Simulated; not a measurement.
# MoCu: results and run times by method

The system is a crystal of composition MoCu. A run at the r²SCAN level (4 atoms, 8×14×8 k mesh) took 63 s, on 1 thread of an Intel Xeon at 2.7 GHz.

Starting cell: 4 atoms, space group Pmma, edges of 4.418, 2.613 and 4.814 Å, angles of 90°, 13.89 Å³ per atom. Relaxation of cell and atoms, run with an electronic-structure code. Settings: plane waves to 420 eV with PAW; an 8×14×8 k mesh; no spin polarisation. PBE took 2.4 min on 1 thread of an Intel Xeon at 2.7 GHz. Result: relaxed volume 13.90 Å³/atom, no gap.

Another cell: 4 atoms, space group Pmma, edges of 4.410, 2.628 and 4.798 Å, angles of 90°, 13.90 Å³ per atom. Single point with forces and stress, computed with an electronic-structure code. Settings: plane waves to 500 eV with PAW; an 8×14×8 k mesh; no spin polarisation. r²SCAN took 63 s on 1 thread of an Intel Xeon at 2.7 GHz. Result: no gap, pressure −4.5 GPa, largest force 0.055 eV/Å.

The r²SCAN run was launched with `dft run input.yaml --threads 1 --pin off --max-ram 2560MiB --backend cpu --events-out ev --progress --plain --runs-dir out`.

Each time is the wall time of a single run on a host shared with other jobs, which makes it rough. The program was a development build of December 2026, and later builds may differ in speed. Results belong to these settings; their convergence is not shown here.
